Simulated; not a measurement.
# Ca33F63: results and run times by method

The system is a supercell of composition Ca33F63 with a charge of −2 per cell. A run at the HSE06 level (96 atoms, 1×1×1 shifted k mesh) needed 2.5 min, on one NVIDIA GB300 GPU and 8 threads of an Arm Neoverse V2. Every run below took under five minutes.

Cell: 96 atoms, edges of 10.843 Å, angles of 90°, 13.28 Å³ per atom. Single point with forces, populations and analysis of states, computed with an electronic-structure code. Settings: plane waves to 420 eV with PAW; a 1×1×1 shifted k mesh; spin-polarised; symmetry off. HSE06 took 2.5 min on one NVIDIA GB300 GPU and 8 threads of an Arm Neoverse V2. Result: gap 1.57 eV, largest force 0.214 eV/Å, net moment 1.00 μB.

Starting cell: 96 atoms, edges of 10.843 Å, angles of 90°, 13.28 Å³ per atom. Its atoms' positions may differ from those above. Relaxation of the atoms, computed with an electronic-structure code. Further output: populations. Settings: plane waves to 420 eV with PAW; a 1×1×1 shifted k mesh; spin-polarised; symmetry off. PBEsol took 71 s on one NVIDIA GB300 GPU and 8 threads of an Arm Neoverse V2. Result: gap 0.74 eV, net moment 3.00 μB.

The HSE06 run was launched with `dft run in.yaml --threads 8 --pin off --max-ram 118750MiB --runs-dir r --events-out ev --progress --plain --backend cuda --devices 0,`.

Each time is the wall time of a single run on a shared host, where other jobs can slow it. Other jobs may have used the GPU too. The times of the program are those of a development build of December 2026. With spin, its times can include a search for a lower state. Gaps lie between the cell's highest filled and lowest empty level on the k mesh. Some runs may not have reached the lowest state. Results belong to these settings; their convergence is not shown here.
